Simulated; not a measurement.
# MgSi2NH7O: results and run times by method

MgSi2NH7O has 12 atoms, and is taken here as neutral and with spin multiplicity 3, which need not be its ground state. A run at the PBE0/def2-SVPD level (168 basis functions) needed 18 s, on 2 threads of an Arm Neoverse V2. Every run below took under a minute.

Neighbour distances include: Mg–Si 3.14 Å, Si–N 1.73 Å, Mg–O 1.76 Å, Mg–N 1.93 Å. Single point, run with an electronic-structure code. Settings: def2-SVPD (168 functions); unrestricted. PBE0 took 18 s on 2 threads of an Arm Neoverse V2. Result: energy −912.34520 hartree.

Another geometry was used too. Neighbour distances include: Mg–Si 3.05 to 3.09 Å, Si–N 1.72 Å, Mg–O 1.72 Å, Mg–N 1.94 Å. Single point, computed with an electronic-structure code. Settings: def2-SVP (117 functions); unrestricted; no search from other starts. r²SCAN-D4 took 7.8 s on 2 threads of an Arm Neoverse V2. Result: energy −912.69842 hartree.

The PBE0/def2-SVPD run was launched with `dft run input.yaml --threads 2 --pin off --max-ram 5220MiB --events-out events.jsonl --progress --plain --runs-dir runs`.

Each time is the wall time of a single run on a shared host, where other jobs can slow it. The program was a development build of December 2026, and later builds may differ in speed. Unless noted, its times include a search for a lower state from other starts. The results hold for the settings shown, and need not be converged.
